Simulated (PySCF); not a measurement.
# What PBE and B3LYP cost for C2HO2Pt

C2HO2Pt has 6 atoms, and is taken here with a charge of −1 and with spin multiplicity 1. A run at the B3LYP level (93 basis functions) needed 2.9 s in PySCF, on 2 threads of an Arm Neoverse V2, building on an earlier run. Every run below took under ten seconds.

Neighbour distances: Pt–C 1.89 Å, C–O 1.17 Å, Pt–H 1.68 Å. Single points with forces, computed with PySCF 2.14.0. Settings: Pt def2-SVP with ECP60, H def2-SVP, C def2-SVP, O def2-SVP (93 functions); density fitting; started from an earlier run. Each one ran with 2 threads of an Arm Neoverse V2.
- BLYP: 3.4 s; energy −346.48405 hartree, HOMO–LUMO gap 1.69 eV
- PBE: 3.2 s; energy −346.34313 hartree, HOMO–LUMO gap 1.71 eV
- B3LYP: 2.9 s; energy −346.56398 hartree, HOMO–LUMO gap 2.99 eV
- ωB97X: 3.7 s; energy −346.46497 hartree, HOMO–LUMO gap 7.17 eV

No ratio to PBE is drawn for B3LYP or ωB97X, because of a start from an earlier run. The highest filled level lies above zero in at least one run, where the extra charge is then held only by the finite basis.

The B3LYP run was launched with `OMP_NUM_THREADS=2 python run.py`.

Each time is the wall time of a single run on a shared host, where other jobs can slow it. Results belong to these settings; their convergence is not shown here.
